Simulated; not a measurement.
# Timings for C2H10AlP: B3LYP and PBE-QIDH

C2H10AlP has 14 atoms, and is taken here with a charge of +1 and with spin multiplicity 2. A run at the PBE-QIDH/cc-pVTZ level (268 basis functions) needed 57 s, on 4 threads of an Arm Neoverse V1. Every run below took under a minute.

Neighbour distances include: Al–P 2.55 Å, Al–C 1.97 Å, P–H 1.41 Å, Al–H 1.61 Å. Single points, run with an electronic-structure code. Each run used 4 threads of an Arm Neoverse V1.
- B3LYP-D3(BJ)-ATM (x2c-TZVPPall, 286 functions; restricted open-shell; no search from other starts): 7.5 s; energy −667.09238 hartree
- PBE-QIDH (cc-pVTZ, 268 functions; 12 frozen orbitals; unrestricted; scalar-relativistic; also forces): 57 s; energy −666.33472 hartree

No cost ratio is given, since the runs differ in settings.

The PBE-QIDH/cc-pVTZ run was launched with `dft run in.yaml --threads 4 --pin off --events-out ev --progress --plain --max-ram 10444MiB`.

Times are wall-clock times, each measured once on a shared host, where other jobs can slow it. The times of the program are those of a development build of December 2026. Unless noted, its times include a search for a lower state from other starts. Results belong to these settings; their convergence is not shown here.
